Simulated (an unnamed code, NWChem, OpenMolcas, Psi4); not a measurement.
# What PBE cost for C2H5Br

C2H5Br (SMILES CCBr) has 8 atoms, and is taken here as neutral and with spin multiplicity 3, which need not be its ground state.

Neighbour distances: C–Br 1.95 Å, C–C 1.51 Å, C–H 1.09 Å. Single points, computed with Psi4 1.11. Settings: 6-31G* (70 functions); unrestricted.

| Method | Energy (hartree) | Correlation energy (hartree) | Dipole (D) | Wall time | Hardware | Notes |
| --- | --- | --- | --- | --- | --- | --- |
| PBE | −2652.35640 | – | 1.24 | 18 s | 1 thread, AMD EPYC 9R45 (Zen 5) | also forces |
| r²SCAN | −2652.78060 | – | 1.10 | 40 s | 1 thread, AMD EPYC 9R45 (Zen 5) |  |
| HF | −2650.54347 | – | 0.59 | 3.9 s | 1 thread, AMD EPYC 9R45 (Zen 5) | also forces |
| B3LYP | −2652.88684 | – | 0.94 | 24 s | 1 thread, Intel Xeon Platinum 8488C (Sapphire Rapids) | also forces |
| PBE0 | −2652.46044 | – | 0.90 | 23 s | 1 thread, Intel Xeon Platinum 8488C (Sapphire Rapids) | also forces |
| ωB97M-V | −2652.65308 | – | 0.68 | 1.9 min | 1 thread, Intel Xeon 6975P-C (Granite Rapids) |  |
| DSD-PBEP86 | −2651.78486 | – | – | 11 s | 1 thread, Intel Xeon 6975P-C (Granite Rapids) | 11 frozen orbitals; density fitting for correlation |
| MP2 | −2651.03638 | −0.49291 | – | 2.6 s | 1 thread, AMD EPYC 9R45 (Zen 5) | 11 frozen orbitals |
| MP3 | −2651.05850 | −0.51503 | – | 4.5 s | 1 thread, Intel Xeon 6975P-C (Granite Rapids) | 11 frozen orbitals |
| CCSD | −2651.06893 | −0.52546 | – | 20 s | 1 thread, AMD EPYC 9R45 (Zen 5) | 11 frozen orbitals |
| CCSD(T) | −2651.08003 | −0.53656 | – | 56 s | 1 thread, AMD EPYC 9R14 (Zen 4) | 11 frozen orbitals |

No ratio to PBE is drawn for the higher levels, since the runs differ in hardware or settings. MP2 gives 92 % of the correlation energy of CCSD(T).

The geometry is the same as above. Single points, computed with the unnamed code. Settings: unrestricted.

| Method | Basis | Energy (hartree) | Correlation energy (hartree) | Notes |
| --- | --- | --- | --- | --- |
| HF | STO-3G (33 functions) | −2622.14231 | – |  |
| B3LYP | 6-31G* (75 functions) | −2652.89710 | – |  |
| MP2 | STO-3G (33 functions) | −2622.23617 | −0.09387 | 11 frozen orbitals |
| CCSD(T) | STO-3G (33 functions) | −2622.27271 | −0.13042 | 11 frozen orbitals |
| CCSDT(Q) | STO-3G (33 functions) | −2622.27302 | −0.13071 | 11 frozen orbitals |

No ratio to HF/STO-3G is drawn for the higher levels, since the runs differ in hardware or settings. CCSDT(Q)/STO-3G lies 0.31 millihartree below CCSD(T)/STO-3G.

The geometry is the same as above. Single points, run with NWChem 7.3.0. Settings: 6-31G* (70 functions); unrestricted.

| Method | Energy (hartree) | Correlation energy (hartree) | Dipole (D) | Notes |
| --- | --- | --- | --- | --- |
| PBE | −2652.35421 | – | 1.25 |  |
| r²SCAN | −2652.78042 | – | 1.09 |  |
| HF | −2650.54347 | – | 0.59 |  |
| PBE0 | −2652.46044 | – | 0.90 |  |
| B2PLYP | −2652.34719 | – | – | 11 frozen orbitals |
| MP2 | −2651.03638 | −0.49291 | – | 11 frozen orbitals |
| MP3 | −2651.05850 | −0.51503 | – | 11 frozen orbitals |
| CCSD(T) | −2651.08003 | −0.53656 | – | 11 frozen orbitals |

MP2 gives 92 % of the correlation energy of CCSD(T).

The geometry is the same as above. Single points, run with OpenMolcas 26.06. Settings: 6-31G* (70 functions). Each run used 1 thread of an Intel Xeon Platinum 8488C (Sapphire Rapids).

| Method | Energy (hartree) | Dipole (D) | Notes |
| --- | --- | --- | --- |
| PBE | −2652.35641 | 1.24 | unrestricted |
| r²SCAN | −2652.78051 | 1.10 | unrestricted |
| HF | −2650.54347 | 0.59 | unrestricted |
| PBE0 | −2652.46045 | 0.90 | unrestricted |
| CCSD(T) | −2651.08007 | – | 11 frozen orbitals; restricted open-shell |

The CCSDT(Q)/STO-3G run was launched with `dft run run.yaml --threads 1 --pin off --max-ram 3480MiB --events-out events.jsonl --progress --plain --runs-dir runs`.

Each time is the wall time of a single run on a shared host, where other jobs can slow it. The results hold for the settings shown, and need not be converged.
